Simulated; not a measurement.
# GaHO2: results and run times by method

GaHO2 has 4 atoms, and is taken here with a charge of +1 and with spin multiplicity 2. A run at the CCSDT(Q)/cc-pVDZ level (60 basis functions) finished in 8.2 min, on 1 thread of an Intel Xeon at 2.5 GHz. Every run below took under ten minutes.

Neighbour distances: Ga–O 1.64 to 1.75 Å, O–H 0.96 Å. Single points, computed with an electronic-structure code. Hardware for each run: 1 thread of an Intel Xeon at 2.5 GHz.

| Method | Basis | Energy (hartree) | Correlation energy (hartree) | Wall time | Notes |
| --- | --- | --- | --- | --- | --- |
| PBE | cc-pVDZ (60 functions) | −2075.05178 | – | 19 s | unrestricted |
| revPBE | cc-pVDZ (60 functions) | −2075.31393 | – | 16 s | unrestricted |
| r²SCAN | cc-pVDZ (60 functions) | −2075.41203 | – | 46 s | unrestricted; also forces |
| HF | cc-pVDZ (60 functions) | −2073.20362 | – | 17 s | unrestricted |
| B3LYP | cc-pVDZ (60 functions) | −2075.54026 | – | 16 s | unrestricted |
| r²SCANh | cc-pVDZ (60 functions) | −2075.39041 | – | 25 s | unrestricted |
| ωB97M-V | cc-pVDZ (60 functions) | −2075.35117 | – | 64 s | unrestricted; also forces |
| B2PLYP | cc-pVDZ (60 functions) | −2074.96078 | – | 26 s | 16 frozen orbitals; unrestricted |
| RPA@PBE | cc-pVDZ (60 functions) | −2073.75511 | −0.63470 | 23 s | 16 frozen orbitals; unrestricted |
| MRCISD+Q(15,8) | STO-3G (29 functions) | −2063.94121 | – | 29 s | restricted open-shell; scalar-relativistic |
| CCSD(T) | cc-pVDZ (60 functions) | −2073.60736 | −0.40375 | 99 s | 16 frozen orbitals; unrestricted; also forces |
| CCSDT(Q) | cc-pVDZ (60 functions) | −2073.60985 | −0.40622 | 8.2 min | 16 frozen orbitals; unrestricted |

No ratio to PBE/cc-pVDZ is drawn for the higher levels, because of different settings or searches for a lower state. CCSDT(Q)/cc-pVDZ lies 2.49 millihartree below CCSD(T)/cc-pVDZ. A busy host probably lengthened several of these runs.

The CCSDT(Q)/cc-pVDZ run was launched with `dft run in.yaml --threads 1 --pin off --events-out ev --progress --plain --max-ram 2393MiB`.

Each time is the wall time of a single run on a host shared with other jobs, which makes it rough. The times of the program are those of a development build of December 2026. Unless noted, its times include a search for a lower state from other starts. The results hold for the settings shown, and need not be converged.
